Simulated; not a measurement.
How long does HSE06 take for GaC52?

The system is a supercell of composition GaC52 with a charge of +1 per cell. A run at the HSE06 level (53 atoms, 1×1×1 shifted k mesh) took 35 s, on one NVIDIA H100 GPU and 2 threads of an AMD EPYC 7R13 (Zen 3), building on an earlier run. Every run below took under a minute.

Cell: 53 atoms, edges of 7.577 Å, angles of 60°, 5.80 Å³ per atom. Single points with forces, computed with an electronic-structure code. Settings: no spin polarisation. Hardware for each run: one NVIDIA H100 GPU and 2 threads of an AMD EPYC 7R13 (Zen 3).

Method  Basis                         k mesh         Gap (eV)  Largest force (eV/Å)  Wall time  Notes
PBE     PAW (an earlier set), 420 eV  2×2×2 shifted  0.49      0.029                 5.0 s      started from an earlier run; also populations and analysis of states
r²SCAN  PAW (an earlier set), 500 eV  2×2×2 shifted  0.49      0.117                 9.5 s
HSE06   PAW (an earlier set), 420 eV  1×1×1 shifted  –         0.570                 35 s       started from an earlier run; also populations and analysis of states

No ratio to PBE is drawn for r²SCAN or HSE06, since the runs differ in settings. At one k point in this cell, the results of HSE06 may be off.

Each time is the wall time of a single run on a host shared with other jobs, which makes it rough. Other jobs may have used the GPU too. The program was a development build of December 2026, and later builds may differ in speed. Gaps lie between the cell's highest filled and lowest empty level on the k mesh. The 1×1×1 mesh is coarse, and a denser one would cost more. Results belong to these settings; their convergence is not shown here.
